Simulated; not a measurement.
# What PBE and HSE06 cost for AlSi11N16

The system is a supercell of composition AlSi11N16 with a charge of +1 per cell. A run at the HSE06 level (28 atoms, 1×1×1 shifted k mesh) finished in 10 s, on 8 threads of an AMD EPYC 7R43 (Zen 3), building on an earlier run. Every run below took under a minute.

Cell: 28 atoms, edges of 7.663, 7.663 and 5.852 Å, angles of 90°, 90° and 120°, 10.63 Å³ per atom. Single points with forces, run with an electronic-structure code. Settings: a 1×1×1 shifted k mesh; no spin polarisation. Each run used 8 threads of an AMD EPYC 7R43 (Zen 3).
- LDA (plane waves to 420 eV with PAW (an earlier set)): 1.2 s; gap 0.19 eV, largest force 0.110 eV/Å
- PBE (plane waves to 550 eV with PAW (an earlier set)): 2.2 s; gap 0.19 eV, largest force 0.029 eV/Å
- r²SCAN (plane waves to 500 eV with PAW (an earlier set)): 3.1 s; gap 0.21 eV, largest force 0.138 eV/Å
- HSE06 (plane waves to 420 eV with PAW (an earlier set); started from an earlier run; also populations and analysis of states): 10 s; gap 0.64 eV, largest force 0.145 eV/Å

No ratio to PBE is drawn for r²SCAN or HSE06, since the runs differ in settings. From LDA to HSE06 the gap goes from 0.19 to 0.64 eV. At one k point in this cell, the results of HSE06 may be off.

The HSE06 run was launched with `dft run input.yaml --threads 8 --pin off --max-ram 18841MiB --backend cpu --events-out ev --progress --plain --runs-dir out`.

Times are wall-clock times, each measured once on a shared host, where other jobs can slow it. The times of the program are those of a development build of December 2026. Gaps lie between the cell's highest filled and lowest empty level on the k mesh. The 1×1×1 mesh is coarse, and a denser one would cost more. Results belong to these settings; their convergence is not shown here.
